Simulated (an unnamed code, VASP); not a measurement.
# How long does HSE06 take for Si5H12O4?

The system is Si5H12O4 in a periodic box. A run at the HSE06 level (21 atoms, 1×1×1 k mesh) took 54 s in the unnamed code, on 8 threads of an AMD EPYC (Zen 3).

Cell: 21 atoms, edges of 15.000 Å, angles of 90°. Single points with forces, computed with the unnamed code. Settings: a 1×1×1 k mesh; no spin polarisation. Each one ran with 8 threads of an AMD EPYC (Zen 3).

| Method | Basis | Gap (eV) | Largest force (eV/Å) | Wall time |
| --- | --- | --- | --- | --- |
| LDA | PAW, 420 eV | 5.76 | 0.514 | 13 s |
| PBE | PAW, 420 eV | 5.94 | 0.011 | 15 s |
| r²SCAN | PAW, 500 eV | 6.74 | 0.322 | 64 s |
| HSE06 | PAW, 420 eV | 7.44 | 0.355 | 54 s |

No ratio to PBE is drawn for r²SCAN or HSE06, because of different settings or possibly different loads on the hosts. From PBE to HSE06 the gap goes from 5.94 to 7.44 eV.

The cell is the same as above. Single points with forces and stress, run with VASP 6.6.1. Settings: a 1×1×1 k mesh; no spin polarisation. Hardware for each run: 1 MPI rank on an AMD EPYC (Zen 5).

| Method | Basis | Gap (eV) | Largest force (eV/Å) | Notes |
| --- | --- | --- | --- | --- |
| PBE | PAW (H, O, Si), 520 eV | 5.93 | 0.054 |  |
| r²SCAN | PAW (H, O, Si), 580 eV | 6.73 | 0.323 |  |
| HSE06 | PAW (H, O, Si), 520 eV | 7.44 | 0.373 | PRECFOCK = Fast |

The gap is 1.51 eV wider with HSE06 than with PBE.

The HSE06 (unnamed code) run was launched with `dft run input.yaml --threads 8 --pin off --max-ram 32768MiB --backend cpu --events-out ev --progress --plain --runs-dir out`.

Each time is the wall time of a single run on a shared host, where other jobs can slow it. The unnamed code was a development build of December 2026, and later builds may differ in speed. Gaps lie between the cell's highest filled and lowest empty level on the k mesh. Results belong to these settings; their convergence is not shown here.
